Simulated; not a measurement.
# How long does CCSD(T) take for ZnTe2?

ZnTe2 has 3 atoms, and is taken here with a charge of −1 and with spin multiplicity 2. A run at the CCSD(T)/def2-SVPD level (104 basis functions) needed 30 s, on 4 threads of an AMD EPYC 7R43 (Zen 3), building on an earlier run. Every run below took under five minutes.

Neighbour distances: Zn–Te 2.43 Å. Single points, run with an electronic-structure code. Settings: unrestricted; no search from other starts; core potential; started from an earlier run. Each one ran with 4 threads of an AMD EPYC 7R43 (Zen 3).

| Method | Basis | Energy (hartree) | Correlation energy (hartree) | Wall time | Notes |
| --- | --- | --- | --- | --- | --- |
| PBE-D4 | def2-TZVPD (169 functions) | −2315.33061 | – | 15 s |  |
| revPBE-D4 | def2-TZVPD (169 functions) | −2315.58027 | – | 18 s |  |
| r²SCAN-D4 | def2-TZVPD (169 functions) | −2315.80370 | – | 41 s | also forces |
| HSE06-D4 | def2-TZVPD (169 functions) | −2315.37464 | – | 32 s |  |
| PBE0-D4 | def2-TZVPD (169 functions) | −2315.37839 | – | 32 s |  |
| ωB97M-V | def2-TZVPD (169 functions) | −2315.43966 | – | 2.5 min |  |
| B2PLYP | def2-TZVPD (169 functions) | −2314.94310 | – | 25 s | 17 frozen orbitals |
| MP2 | def2-TZVPD (169 functions) | −2313.27453 | −1.31805 | 16 s | 17 frozen orbitals |
| RPA@PBE | def2-TZVPD (169 functions) | −2313.56308 | −1.68434 | 22 s | 17 frozen orbitals |
| CCSD(T) | def2-SVPD (104 functions) | −2312.24673 | −0.54565 | 30 s | 17 frozen orbitals |

No ratio to PBE-D4/def2-TZVPD is drawn for the higher levels, because of different settings or a start from an earlier run.

The CCSD(T)/def2-SVPD run was launched with `dft run in.yaml --threads 4 --pin off --events-out ev --progress --plain --max-ram 3916MiB`.

Times are wall-clock times, each measured once on a shared host, where other jobs can slow it. The program was a development build of December 2026, and later builds may differ in speed. The results hold for the settings shown, and need not be converged.
